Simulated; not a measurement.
# How long does HSE06 take for Mo31S63Br?

The system is a supercell of composition Mo31S63Br. A run at the HSE06 level (95 atoms, 1×1×1 shifted k mesh) needed 2.3 min, on one NVIDIA H100 GPU and 4 threads of an AMD EPYC 7R13 (Zen 3), building on an earlier run.

Cell: 95 atoms, edges of 12.489, 12.489 and 12.083 Å, angles of 90°, 90° and 120°, 17.18 Å³ per atom. Single points with forces, run with an electronic-structure code. Settings: spin-polarised; total moment held. Each one ran with one NVIDIA H100 GPU and 4 threads of an AMD EPYC 7R13 (Zen 3).
- PBE (plane waves to 420 eV with PAW (an earlier set); 2×2×2 shifted mesh; started from an earlier run; also populations, field gradients and analysis of states): 50 s; gap 0.04 eV, largest force 0.114 eV/Å, net moment 3.00 μB
- r²SCAN (plane waves to 500 eV with PAW (an earlier set); 1×1×1 shifted mesh): 14 s; gap 0.26 eV, largest force 0.232 eV/Å, net moment 3.00 μB
- HSE06 (plane waves to 420 eV with PAW (an earlier set); 1×1×1 shifted mesh; started from an earlier run; also populations, field gradients and analysis of states): 2.3 min; largest force 0.589 eV/Å

No ratio to PBE is drawn for r²SCAN or HSE06, since the runs differ in settings. At one k point in this cell, the results of HSE06 may be off.

Each time is the wall time of a single run on a host shared with other jobs, which makes it rough. Other jobs may have used the GPU too. The program was a development build of December 2026, and later builds may differ in speed. With spin, its times can include a search for a lower state. Gaps lie between the cell's highest filled and lowest empty level on the k mesh. The results hold for the settings shown, and need not be converged.
